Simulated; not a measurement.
# BSi2ClF: results and run times by method

BSi2ClF (SMILES FB=[Si]=[Si]Cl) has 5 atoms, and is taken here as neutral and with spin multiplicity 2. A run at the r²SCAN-D4/def2-SVP level (82 basis functions) finished in 4.2 s, on 1 thread of an Intel Xeon Platinum 8488C (Sapphire Rapids). Every run below took under ten seconds.

Neighbour distances: Si–Cl 2.14 Å, Si–Si 2.21 Å, B–Si 1.83 Å, B–F 1.33 Å. Single points, run with an electronic-structure code. Settings: unrestricted. Hardware for each run: 1 thread of an Intel Xeon Platinum 8488C (Sapphire Rapids).

| Method | Basis | Energy (hartree) | Wall time | Notes |
| --- | --- | --- | --- | --- |
| r²SCAN-D4 | def2-SVP (82 functions) | −1163.26153 | 4.2 s | no search from other starts |
| HF | STO-3G (37 functions) | −1148.10941 | 4.5 s |  |

No cost ratio is given, since the runs differ in settings. ⟨S²⟩ of the unrestricted determinant reaches 1.51, against 0.75 for a pure spin state.

The r²SCAN-D4/def2-SVP run was launched with `dft run input.yaml --threads 1 --pin off --max-ram 2610MiB --events-out events.jsonl --progress --plain --runs-dir runs`.

Each time is the wall time of a single run on a host shared with other jobs, which makes it rough. The program was a development build of December 2026, and later builds may differ in speed. Unless noted, its times include a search for a lower state from other starts. Results belong to these settings; their convergence is not shown here.
